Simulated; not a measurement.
# Timings for C4H7B: PBE, CCSD(T) and more

C4H7B (SMILES C=CBC=C) has 12 atoms, and is taken here as neutral and with spin multiplicity 1. A run at the CCSD(T)/def2-TZVPP level (253 basis functions) took 2.2 min, on 4 threads of an Arm Neoverse V1. Every run below took under five minutes.

Neighbour distances: C–C 1.34 Å, B–C 1.54 Å, C–H 1.09 Å, B–H 1.20 Å. Single points, computed with an electronic-structure code. Each run used 4 threads of an Arm Neoverse V1.

| Method | Basis | Energy (hartree) | Correlation energy (hartree) | HOMO–LUMO gap (eV) | Dipole (D) | Wall time | Notes |
| --- | --- | --- | --- | --- | --- | --- | --- |
| PBE-D4 | def2-TZVPP (253 functions) | −181.24337 | – | 3.79 | 0.43 | 2.4 s | also forces |
| r²SCAN-D4 | def2-TZVPP (253 functions) | −181.38297 | – | 4.16 | 0.38 | 4.0 s | also forces |
| PBE0-D4 | def2-TZVPP (253 functions) | −181.27073 | – | 5.73 | – | 2.4 s |  |
| ωB97M-V | def2-TZVPP (253 functions) | −181.40495 | – | 9.91 | 0.33 | 10 s | also forces |
| ωB97X-V | def2-TZVPP (253 functions) | −181.44621 | – | 10.12 | – | 7.0 s |  |
| B2PLYP | def2-TZVPP (253 functions) | −181.32889 | – | – | – | 5.5 s | 5 frozen orbitals |
| MP2 | def2-QZVPP (495 functions) | −181.05195 | −0.78582 | – | – | 28 s | 5 frozen orbitals |
| CCSD(T) | def2-TZVPP (253 functions) | −181.08017 | −0.82217 | – | – | 2.2 min | 5 frozen orbitals |

At the same numerical settings on the same kind of machine, r²SCAN-D4/def2-TZVPP took about 1.7 times as long as PBE-D4/def2-TZVPP, and ωB97M-V/def2-TZVPP about 4.2 times. No ratio to PBE-D4/def2-TZVPP is drawn for the other higher levels, since the runs differ in settings.

The CCSD(T)/def2-TZVPP run was launched with `dft run in.yaml --threads 4 --pin off --events-out ev --progress --plain --max-ram 10444MiB`.

Each time is the wall time of a single run on a host shared with other jobs, which makes it rough. The times of the program are those of a development build of December 2026. Unless noted, its times include a search for a lower state from other starts. The results hold for the settings shown, and need not be converged.
